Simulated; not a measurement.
# C4H2FN3: results and run times by method

C4H2FN3 (SMILES N#Cc1ncc(F)[nH]1) has 10 atoms, and is taken here as neutral and with spin multiplicity 1. A run at the CCSD(T)/def2-SVP level (122 basis functions) took 48 s, on 2 threads of an Intel Xeon at 2.5 GHz (Skylake/Cascade Lake). Every run below took under a minute.

Neighbour distances include: C–F 1.32 Å, C–N 1.16 to 1.38 Å, C–C 1.38 to 1.42 Å, N–H 1.01 Å. Single points, computed with an electronic-structure code. Each run used 2 threads of an Intel Xeon at 2.5 GHz (Skylake/Cascade Lake).

| Method | Basis | Energy (hartree) | Correlation energy (hartree) | Wall time | Notes |
| --- | --- | --- | --- | --- | --- |
| MP2 | def2-TZVPP (276 functions) | −416.98625 | −1.44308 | 27 s | 8 frozen orbitals |
| CCSD(T) | def2-SVP (122 functions) | −416.28926 | −1.23074 | 48 s | 8 frozen orbitals |

No ratio is drawn from the two times, since the runs differ in settings.

Another geometry was used too. Neighbour distances include: C–F 1.33 Å, C–N 1.15 to 1.37 Å, C–C 1.37 to 1.40 Å, N–H 1.01 Å. Single point, run with an electronic-structure code. Settings: def2-SVP (122 functions); no search from other starts. r²SCAN-D4 took 2.3 s on 2 threads of an Intel Xeon at 2.7 GHz. Result: energy −417.15941 hartree.

The CCSD(T)/def2-SVP run was launched with `dft run input.yaml --threads 2 --pin off --max-ram 5220MiB --events-out events.jsonl --progress --plain --runs-dir runs`.

Times are wall-clock times, each measured once on a shared host, where other jobs can slow it. The times of the program are those of a development build of December 2026. Unless noted, its times include a search for a lower state from other starts. The results hold for the settings shown, and need not be converged.
